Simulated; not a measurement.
How long does CCSD(T) take for CHBBr?

CHBBr (SMILES B=[C+]Br) has 4 atoms, and is taken here with a charge of +1 and with spin multiplicity 3, which need not be its ground state. A run at the CCSD(T)/def2-TZVPP level (124 basis functions) needed 44 s, on 1 thread of an AMD EPYC (Zen 3).

Neighbour distances: C–Br 1.72 Å, B–C 1.41 Å, B–H 1.18 Å. Single points, run with an electronic-structure code. Settings: unrestricted. Hardware for each run: 1 thread of an AMD EPYC (Zen 3).

Method   Basis                       Energy (hartree)  Correlation energy (hartree)  Wall time  Notes
PBE0     def2-TZVPD (140 functions)  −2636.90345       –                             11 s       also forces
CCSD(T)  def2-TZVPP (124 functions)  −2635.67394       −0.50046                      44 s       11 frozen orbitals

No ratio is drawn from the two times, since the runs differ in settings.

The CCSD(T)/def2-TZVPP run was launched with:
    dft run input.yaml --threads 1 --pin off --max-ram 2610MiB --events-out events.jsonl --progress --plain --runs-dir runs

Each time is the wall time of a single run on a host shared with other jobs, which makes it rough. The times of the program are those of a development build of December 2026. Unless noted, its times include a search for a lower state from other starts. Results belong to these settings; their convergence is not shown here.
